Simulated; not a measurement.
# The cost of calculations on COSeZn

COSeZn has 4 atoms, and is taken here as neutral and with spin multiplicity 1. A run at the r²SCAN-D4/def2-SVP level (91 basis functions) finished in 1.6 s, on 2 threads of an Arm Neoverse V2. Every run below took under ten seconds.

Neighbour distances: C–Se 1.71 Å, Zn–C 2.30 Å, C–O 1.18 Å. Single points, computed with an electronic-structure code. Hardware for each run: 2 threads of an Arm Neoverse V2.

| Method | Basis | Energy (hartree) | Wall time | Notes |
| --- | --- | --- | --- | --- |
| r²SCAN-D4 | def2-SVP (91 functions) | −4293.54599 | 1.6 s | no search from other starts |
| HF | STO-3G (46 functions) | −4241.94760 | 3.6 s |  |

No cost ratio is given, since the runs differ in settings.

The r²SCAN-D4/def2-SVP run was launched with `dft run input.yaml --threads 2 --pin off --max-ram 4350MiB --events-out events.jsonl --progress --plain --runs-dir runs`.

Each time is the wall time of a single run on a shared host, where other jobs can slow it. The times of the program are those of a development build of December 2026. Unless noted, its times include a search for a lower state from other starts. Results belong to these settings; their convergence is not shown here.
